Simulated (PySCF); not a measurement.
# C6H13BNP at 2 levels of theory: results, times and hardware

C6H13BNP (SMILES [BH3-][P+]1(CCC#N)CCC1) has 22 atoms, and is taken here as neutral and with spin multiplicity 1. An NMR calculation at the PBE0/pcSseg-1 level (225 basis functions) took 23 s in PySCF, on 1 thread of an AMD EPYC 9R45 (Zen 5). Every run below took under a minute.

Neighbour distances include: C–P 1.84 to 1.85 Å, B–P 1.90 Å, C–N 1.16 Å, C–C 1.46 to 1.55 Å. NMR calculations, run with PySCF 2.14.0 (with in-house routines). Settings: pcSseg-1 (225 functions); density fitting. Each run used 1 thread of an AMD EPYC 9R45 (Zen 5).

| Method | Mean C shielding (ppm) | Mean H shielding (ppm) | HOMO–LUMO gap (eV) | Wall time | Notes |
| --- | --- | --- | --- | --- | --- |
| KT3 | 144.2 | 29.44 | 6.17 | 36 s |  |
| PBE0 | 145.1 | 29.37 | 8.44 | 23 s | continuum solvent, chloroform |

No ratio is drawn from the two times, since the runs differ in settings.

Each time is the wall time of a single run on a shared host, where other jobs can slow it. The results hold for the settings shown, and need not be converged.
